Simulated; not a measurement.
# Timings for C3H7Ga: HF and r²SCAN

C3H7Ga has 11 atoms, and is taken here as neutral and with spin multiplicity 1. A run at the r²SCAN-D4/def2-SVP level (109 basis functions) took 1.0 s, on 2 threads of an Intel Xeon 6975P-C (Granite Rapids). Every run below took under ten seconds.

Neighbour distances: Ga–C 2.14 Å, C–C 1.32 Å, C–H 1.08 to 1.10 Å. No bond of normal length joins CH3Ga and C2H4, which come within 3.08 Å. Single points, computed with an electronic-structure code. Hardware for each run: 2 threads of an Intel Xeon 6975P-C (Granite Rapids).

| Method | Basis | Energy (hartree) | HOMO–LUMO gap (eV) | Wall time | Notes |
| --- | --- | --- | --- | --- | --- |
| r²SCAN-D4 | def2-SVP (109 functions) | −2042.89923 | 2.88 | 1.0 s | no search from other starts |
| HF | STO-3G (40 functions) | −2017.02527 | – | 0.54 s |  |

No ratio is drawn from the two times, since the runs differ in settings.

The r²SCAN-D4/def2-SVP run was launched with `dft run input.yaml --threads 2 --pin off --max-ram 5220MiB --events-out events.jsonl --progress --plain --runs-dir runs`.

Times are wall-clock times, each measured once on a shared host, where other jobs can slow it. The program was a development build of December 2026, and later builds may differ in speed. Unless noted, its times include a search for a lower state from other starts. The results hold for the settings shown, and need not be converged.
